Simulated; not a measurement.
# Timings for C2H2F2I: r²SCAN, CCSD(T) and more

C2H2F2I (SMILES FC[C](F)I) has 7 atoms, and is taken here as neutral and with spin multiplicity 2. A run at the CCSD(T)/def2-SVP level (92 basis functions) finished in 44 s, on 2 threads of an Arm Neoverse V1. Every run below took under a minute.

Neighbour distances: C–I 2.10 Å, C–F 1.33 to 1.39 Å, C–C 1.49 Å, C–H 1.10 Å. Single points, computed with an electronic-structure code. Settings: unrestricted; core potential. Each run used 2 threads of an Arm Neoverse V1.
- MP2 (def2-TZVPP, 202 functions; 8 frozen orbitals): 8.7 s; energy −573.78339 hartree, correlation energy −1.29386 hartree
- CCSD(T) (def2-SVP, 92 functions; 8 frozen orbitals): 44 s; energy −572.91914 hartree, correlation energy −0.78303 hartree

No cost ratio is given, since the runs differ in settings.

Another geometry was used too. Neighbour distances: C–I 2.08 Å, C–F 1.34 to 1.36 Å, C–C 1.49 Å, C–H 1.10 Å. Single point, run with an electronic-structure code. Settings: def2-SVP (92 functions); unrestricted; no search from other starts; core potential. r²SCAN-D4 took 3.6 s on 2 threads of an Arm Neoverse V1. Result: energy −574.49477 hartree.

The CCSD(T)/def2-SVP run was launched with `dft run input.yaml --threads 2 --pin off --max-ram 4350MiB --events-out events.jsonl --progress --plain --runs-dir runs`.

Times are wall-clock times, each measured once on a shared host, where other jobs can slow it. The times of the program are those of a development build of December 2026. Unless noted, its times include a search for a lower state from other starts. Results belong to these settings; their convergence is not shown here.
